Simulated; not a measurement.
# C13H10N2: results and run times by method

C13H10N2 (SMILES N#CC1=C(c2cccnc2)C2C=CC1C2) has 25 atoms, and is taken here as neutral and with spin multiplicity 3, which need not be its ground state. A run at the PBE0-D4/def2-SVP level (260 basis functions) finished in 21 s, on 4 threads of an Arm Neoverse V1. Every run below took under a minute.

Neighbour distances: C–N 1.17 to 1.34 Å, C–C 1.34 to 1.55 Å, C–H 1.09 to 1.10 Å. Single points, run with an electronic-structure code. Settings: def2-SVP (260 functions); unrestricted; no search from other starts. Hardware for each run: 4 threads of an Arm Neoverse V1.
- PBE-D4 (started from an earlier run): 14 s; energy −609.57717 hartree
- PBE0-D4: 21 s; energy −609.61751 hartree

No cost ratio is given, since the runs differ in settings.

The PBE0-D4 run was launched with `dft run in.yaml --threads 4 --pin off --events-out ev --progress --plain --max-ram 6963MiB`.

Times are wall-clock times, each measured once on a shared host, where other jobs can slow it. The program was a development build of December 2026, and later builds may differ in speed. Results belong to these settings; their convergence is not shown here.
